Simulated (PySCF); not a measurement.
# What ωB97X-D and PBE0 cost for C2H9GeNSi2

C2H9GeNSi2 (SMILES C#[C][GeH2][N]([SiH3])[SiH3]) has 15 atoms, and is taken here as neutral and with spin multiplicity 1. An NMR calculation at the PBE0/pcSseg-1 level (185 basis functions) took 59 s in PySCF, on 1 thread of an Arm Neoverse N1. Every run below took under five minutes.

Neighbour distances include: Ge–N 1.85 Å, Ge–C 1.90 Å, Si–N 1.75 Å, C–C 1.22 Å. NMR calculations, run with PySCF 2.14.0 (with in-house routines). Settings: pcSseg-1 (185 functions); density fitting. Each run used 1 thread of an Arm Neoverse N1.
- PBE0 (continuum solvent, chloroform; also field gradients): 59 s; mean C shielding 89.4 ppm, mean H shielding 26.65 ppm, HOMO–LUMO gap 6.95 eV
- ωB97X-D: 66 s; mean C shielding 90.3 ppm, mean H shielding 26.89 ppm, HOMO–LUMO gap 10.56 eV

No ratio is drawn from the two times, since the runs differ in settings.

Each time is the wall time of a single run on a host shared with other jobs, which makes it rough. Results belong to these settings; their convergence is not shown here.
